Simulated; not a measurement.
# C5H3BF2O: results and run times by method

C5H3BF2O (SMILES C#CC(C=C=O)B(F)F) has 12 atoms, and is taken here as neutral and with spin multiplicity 1. A run at the r²SCAN-D4/def2-SVP level (141 basis functions) needed 1.9 s, on 4 threads of an Arm Neoverse V1.

Neighbour distances include: C–O 1.16 Å, B–F 1.31 to 1.32 Å, C–C 1.20 to 1.53 Å, B–C 1.59 Å. Single points, run with an electronic-structure code. Each run used 4 threads of an Arm Neoverse V1.
- r²SCAN-D4 (def2-SVP, 141 functions; no search from other starts): 1.9 s; energy −491.49183 hartree
- HF (STO-3G, 48 functions): 0.20 s; energy −483.02611 hartree

No cost ratio is given, since the runs differ in settings.

The r²SCAN-D4/def2-SVP run was launched with `dft run input.yaml --threads 4 --pin off --max-ram 7830MiB --events-out events.jsonl --progress --plain --runs-dir runs`.

Times are wall-clock times, each measured once on a shared host, where other jobs can slow it. The times of the program are those of a development build of December 2026. Unless noted, its times include a search for a lower state from other starts. Results belong to these settings; their convergence is not shown here.
